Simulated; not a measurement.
# AlSiAsH4 at 3 levels of theory: results, times and hardware

AlSiAsH4 (SMILES [AlH2][As]=[SiH2]) has 7 atoms, and is taken here as neutral and with spin multiplicity 1. A run at the CCSD(T)/def2-TZVP level (146 basis functions) took 78 s, on 1 thread of an AMD EPYC (Zen 3). Every run below took under five minutes.

Neighbour distances: Si–As 2.18 Å, Al–As 2.42 Å, Si–H 1.49 Å, Al–H 1.59 Å. Single points, computed with an electronic-structure code. Hardware for each run: 1 thread of an AMD EPYC (Zen 3).

| Method | Basis | Energy (hartree) | Correlation energy (hartree) | HOMO–LUMO gap (eV) | Dipole (D) | Wall time | Notes |
| --- | --- | --- | --- | --- | --- | --- | --- |
| PBE0 | def2-TZVPD (176 functions) | −2769.69156 | – | 4.29 | 1.47 | 26 s | also forces |
| CCSD(T) | def2-TZVP (146 functions) | −2767.88872 | −0.50700 | – | – | 78 s | 19 frozen orbitals |

No cost ratio is given, since the runs differ in settings.

Another geometry was used too. Neighbour distances: Si–As 2.19 Å, Al–As 2.38 Å, Si–H 1.48 Å, Al–H 1.57 Å. Single point, run with an electronic-structure code. Settings: def2-SVP (88 functions); no search from other starts. r²SCAN-D4 took 5.7 s on 1 thread of an AMD EPYC (Zen 3). Result: energy −2769.67436 hartree, HOMO–LUMO gap 3.02 eV.

The CCSD(T)/def2-TZVP run was launched with `dft run input.yaml --threads 1 --pin off --max-ram 2610MiB --events-out events.jsonl --progress --plain --runs-dir runs`.

Times are wall-clock times, each measured once on a host shared with other jobs, which makes it rough. The program was a development build of December 2026, and later builds may differ in speed. Unless noted, its times include a search for a lower state from other starts. The results hold for the settings shown, and need not be converged.
